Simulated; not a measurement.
# C2H7O2V: results and run times by method

C2H7O2V has 12 atoms, and is taken here with a charge of −1 and with spin multiplicity 2. A run at the HSE06-D3(BJ)-ATM/def2-mTZVPP level (154 basis functions) needed 7.0 s, on 4 threads of an Intel Xeon Platinum 8488C (Sapphire Rapids).

Neighbour distances: V–O 1.55 to 1.77 Å, V–C 2.01 Å, O–H 0.96 Å, C–H 1.09 Å. Single points with forces, computed with an electronic-structure code. Each run used 4 threads of an Intel Xeon Platinum 8488C (Sapphire Rapids).

| Method | Basis | Energy (hartree) | Wall time | Notes |
| --- | --- | --- | --- | --- |
| BHLYP-D3(BJ) | def2-SVP (122 functions) | −1174.47518 | 15 s | unrestricted |
| HSE06-D3(BJ)-ATM | def2-mTZVPP (154 functions) | −1174.56614 | 7.0 s | restricted open-shell |
| r²SCAN50-D4 | 6-31G* (104 functions) | −1174.59192 | 7.5 s | unrestricted |

No ratio to BHLYP-D3(BJ)/def2-SVP is drawn for HSE06-D3(BJ)-ATM/def2-mTZVPP or r²SCAN50-D4/6-31G*, since the runs differ in settings.

The HSE06-D3(BJ)-ATM/def2-mTZVPP run was launched with `dft run in.yaml --threads 4 --pin off --events-out ev --progress --plain --max-ram 11315MiB`.

Each time is the wall time of a single run on a host shared with other jobs, which makes it rough. The program was a development build of December 2026, and later builds may differ in speed. Unless noted, its times include a search for a lower state from other starts. The results hold for the settings shown, and need not be converged.
